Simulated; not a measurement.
# How long does B3LYP take for C2H6SSe?

C2H6SSe has 10 atoms, and is taken here with a charge of +1 and with spin multiplicity 2. A run at the B3LYP/6-31G* level (90 basis functions) took 9.0 s, on 4 threads of an Arm Neoverse V2.

Neighbour distances include: C–Se 1.96 Å, C–S 1.81 Å, C–C 1.51 Å, Se–H 1.47 Å. Single points, run with an electronic-structure code. Settings: unrestricted. Hardware for each run: 4 threads of an Arm Neoverse V2.

| Method | Basis | Energy (hartree) | Wall time | Notes |
| --- | --- | --- | --- | --- |
| B3LYP | 6-31G* (90 functions) | −2878.97700 | 9.0 s |  |
| ωB97X | def2-TZVP (183 functions) | −2879.28415 | 9.5 s | also forces |

No cost ratio is given, since the runs differ in settings.

The B3LYP/6-31G* run was launched with `dft run in.yaml --threads 4 --pin off --events-out ev --progress --plain --max-ram 10444MiB`.

Times are wall-clock times, each measured once on a shared host, where other jobs can slow it. The times of the program are those of a development build of December 2026. Unless noted, its times include a search for a lower state from other starts. Results belong to these settings; their convergence is not shown here.
